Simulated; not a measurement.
# How long does PBE0 take for TaTe2?

TaTe2 has 3 atoms, and is taken here as neutral and with spin multiplicity 2. A run at the PBE0-D4/def2-TZVPD level (161 basis functions) took 5.5 s, on 4 threads of an Arm Neoverse V2, building on an earlier run. Every run below took under ten seconds.

Neighbour distances: Ta–Te 2.53 Å. Single points, run with an electronic-structure code. Settings: def2-TZVPD (161 functions); unrestricted; no search from other starts; core potential; started from an earlier run. Each one ran with 4 threads of an Arm Neoverse V2.
- PBE-D4: 2.8 s; energy −593.12635 hartree
- r²SCAN-D4: 6.5 s; energy −593.33446 hartree
- PBE0-D4: 5.5 s; energy −593.10374 hartree

No ratio to PBE-D4 is drawn for r²SCAN-D4 or PBE0-D4, because of a start from an earlier run.

The PBE0-D4 run was launched with `dft run in.yaml --threads 4 --pin off --events-out ev --progress --plain --max-ram 3916MiB`.

Each time is the wall time of a single run on a shared host, where other jobs can slow it. The times of the program are those of a development build of December 2026. The results hold for the settings shown, and need not be converged.
